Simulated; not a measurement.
What r²SCAN and CCSD(T) cost for CH2ClGe

CH2ClGe (SMILES [CH2]=[Ge+][Cl]) has 5 atoms, and is taken here with a charge of +1 and with spin multiplicity 1. A run at the CCSD(T)/def2-TZVPP level (149 basis functions) finished in 24 s, on 1 thread of an Intel Xeon 6975P-C (Granite Rapids). Every run below took under a minute.

Neighbour distances: Ge–Cl 2.07 Å, Ge–C 1.84 Å, C–H 1.11 Å. Single points, run with an electronic-structure code. Hardware for each run: 1 thread of an Intel Xeon 6975P-C (Granite Rapids).

Method   Basis                       Energy (hartree)  Correlation energy (hartree)  HOMO–LUMO gap (eV)  Wall time  Notes
PBE0     def2-TZVPD (155 functions)  −2575.72369       –                             3.66                4.8 s      also forces
CCSD(T)  def2-TZVPP (149 functions)  −2574.21604       −0.62417                      –                   24 s       15 frozen orbitals

No cost ratio is given, since the runs differ in settings.

Another geometry was used too. Neighbour distances: Ge–Cl 2.04 Å, Ge–C 1.88 Å, C–H 1.10 Å. Single point, computed with an electronic-structure code. Settings: def2-SVP (74 functions); no search from other starts. r²SCAN-D4 took 0.99 s on 1 thread of an Intel Xeon 6975P-C (Granite Rapids). Result: energy −2575.65463 hartree, HOMO–LUMO gap 2.51 eV.

The CCSD(T)/def2-TZVPP run was launched with:
    dft run input.yaml --threads 1 --pin off --max-ram 2610MiB --events-out events.jsonl --progress --plain --runs-dir runs

Each time is the wall time of a single run on a shared host, where other jobs can slow it. The program was a development build of December 2026, and later builds may differ in speed. Unless noted, its times include a search for a lower state from other starts. Results belong to these settings; their convergence is not shown here.
